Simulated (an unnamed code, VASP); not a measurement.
How long does HSE06 take for CmP?

The system is a crystal of composition CmP. A run at the HSE06 level (2 atoms, 6×6×6 k mesh) took 78 s in the unnamed code, on 2 threads of an Arm Neoverse V1, building on an earlier run.

Cell: 2 atoms, space group Pm-3m, edges of 3.541 Å, angles of 90°, 22.19 Å³ per atom. Single points with forces, stress and populations, computed with the unnamed code. Settings: plane waves to 420 eV with PAW. Each one ran with 2 threads of an Arm Neoverse V1.

Method  k mesh  Gap (eV)  Pressure (GPa)  Net moment (μB)  Wall time  Notes
PBE+U   8×8×8   none      −2.7            –                3.6 s      U = 4 eV on Cm; no spin polarisation
HSE06   6×6×6   none      −1.3            6.96             78 s       spin-polarised; started from an earlier run; also fields on a grid

No ratio is drawn from the two times, since the runs differ in settings.

Another cell: 2 atoms, space group Pm-3m, edges of 3.499 Å, angles of 90°, 21.42 Å³ per atom. Single points, run with VASP 6.6.1. Settings: a 10×10×10 k mesh. Each run used 1 MPI rank on an Intel Xeon.

Method  Basis                Gap (eV)  Pressure (GPa)  Net moment (μB)  Notes
PBE     PAW (Cm, P), 500 eV  none      −14.5           –                no spin polarisation; also fields on a grid
r²SCAN  PAW (Cm, P), 800 eV  none      0.4             7.00             spin-polarised; also populations

The HSE06 run was launched with:
    dft run input.yaml --threads 2 --pin off --max-ram 3072MiB --backend cpu --events-out ev --progress --plain --runs-dir out

Each time is the wall time of a single run on a shared host, where other jobs can slow it. The times of the unnamed code are those of a development build of December 2026. With spin, its times can include a search for a lower state. Some runs may not have reached the lowest state. The results hold for the settings shown, and need not be converged.
